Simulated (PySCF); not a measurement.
# C9H14N2O4 at 3 levels of theory: results, times and hardware

C9H14N2O4 (SMILES Cc1c(CC(CO)CO)[nH]c(=O)[nH]c1=O) has 29 atoms, and is taken here as neutral and with spin multiplicity 1. An NMR calculation at the B3LYP/pcSseg-1 level (325 basis functions) took 2.2 min in PySCF, on 1 thread of an Intel Xeon Platinum 8375C (Ice Lake). Every run below took under five minutes.

Neighbour distances include: C–O 1.21 to 1.42 Å, C–N 1.37 to 1.39 Å, C–C 1.35 to 1.54 Å, O–H 0.96 to 0.97 Å. NMR calculations, computed with PySCF 2.14.0 (with in-house routines). Settings: pcSseg-1 (325 functions); density fitting. Each run used 1 thread of an Intel Xeon Platinum 8375C (Ice Lake).
- PBE: 3.2 min; mean C shielding 92.9 ppm, mean H shielding 28.06 ppm, HOMO–LUMO gap 3.82 eV
- B3LYP: 2.2 min; mean C shielding 90.8 ppm, mean H shielding 28.28 ppm, HOMO–LUMO gap 5.39 eV
- PBE0 (also fields on a grid): 2.7 min; mean C shielding 97.1 ppm, mean H shielding 28.17 ppm, HOMO–LUMO gap 5.79 eV

With matching settings and hardware, B3LYP took about 0.69 times as long as PBE. A ratio under one can come from fewer iterations or a quieter host. No ratio to PBE is drawn for PBE0, since the runs differ in settings.

Times are wall-clock times, each measured once on a host shared with other jobs, which makes it rough. Results belong to these settings; their convergence is not shown here.
